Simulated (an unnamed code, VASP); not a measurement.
# How long does r²SCAN take for YMn2?

The system is a crystal of composition YMn2. A run at the r²SCAN level (6 atoms, 8×8×8 k mesh) took 37 min in VASP, with 1 MPI rank on an Intel Xeon.

Cell: 6 atoms, space group Fd-3m, edges of 5.416 Å, angles of 60°, 18.73 Å³ per atom. Single points with populations, run with VASP 6.6.1. Settings: an 8×8×8 k mesh; spin-polarised.

| Method | Basis | Gap (eV) | Pressure (GPa) | Net moment (μB) | Wall time | Hardware | Notes |
| --- | --- | --- | --- | --- | --- | --- | --- |
| PBE | PAW (Mn_pv, Y_sv), 500 eV | – | 5.2 | 15.00 | 7.5 min | 1 MPI rank, Intel Xeon Platinum 8375C (Ice Lake) | total moment held |
| PBEsol | PAW (Mn_pv, Y_sv), 520 eV | none | −21.6 | 0.00 | 6.8 min | 1 MPI rank, Intel Xeon Platinum 8488C (Sapphire Rapids) | also fields on a grid |
| r²SCAN | PAW (Mn_pv, Y_sv), 440 eV | none | 4.9 | 12.07 | 37 min | 1 MPI rank, Intel Xeon | also field gradients |

No ratio to PBE is drawn for r²SCAN, since the runs differ in hardware and settings. The time of r²SCAN includes a first step with PBE, which took 21 min. A busy host probably lengthened the run of PBEsol.

Starting cell: 6 atoms, space group Fd-3m, edges of 5.379 Å, angles of 60°, 18.34 Å³ per atom. Relaxation of cell and atoms, run with the unnamed code. Further output: fields on a grid. Settings: plane waves to 500 eV with PAW; a 4×4×4 k mesh; no spin polarisation; r²SCAN. Result: relaxed volume 15.47 Å³/atom, no gap.

Each step of the r²SCAN (VASP) run was launched with `mpirun -np 1 vasp_std > vasp.out`.

Times are wall-clock times, each measured once on a host shared with other jobs, which makes it rough. The unnamed code was a development build of December 2026. The results hold for the settings shown, and need not be converged.
